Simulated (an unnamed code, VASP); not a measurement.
# How long does HSE06 take for K4F4?

The system is a slab of composition K4F4. A run at the HSE06 level (8 atoms, 4×4×1 k mesh) needed 1.9 h in VASP, with 4 MPI ranks on an AMD EPYC 7571.

Cell: 8 atoms, edges of 3.752, 3.752 and 20.959 Å, angles of 90°. Single points with forces and stress, run with VASP 6.6.1. Settings: plane waves to 520 eV with PAW (F, K_sv); no spin polarisation.
- PBEsol (6×6×1 mesh): 5.3 min with 1 MPI rank on an Intel Xeon Platinum 8259CL (Cascade Lake); gap 5.34 eV, largest force 0.019 eV/Å
- HSE06 (4×4×1 mesh): 1.9 h with 4 MPI ranks on an AMD EPYC 7571; gap 6.68 eV, largest force 0.099 eV/Å

No ratio is drawn from the two times, since the runs differ in hardware and settings. The time of HSE06 includes a first step with PBE, which took 3.7 min.

Another structure of this composition: 8 atoms, edges of 3.760, 3.760 and 22.976 Å, angles of 90°. Single point with forces, stress and fields on a grid, computed with the unnamed code. Settings: plane waves to 500 eV with PAW; a 7×7×1 k mesh; no spin polarisation. r²SCAN result: gap 6.10 eV, largest force 0.084 eV/Å.

Each step of the HSE06 run was launched with `mpirun -np 4 vasp_std > vasp.out`.

Each time is the wall time of a single run on a shared host, where other jobs can slow it. The unnamed code was a development build of December 2026. Gaps lie between the cell's highest filled and lowest empty level on the k mesh. Results belong to these settings; their convergence is not shown here.
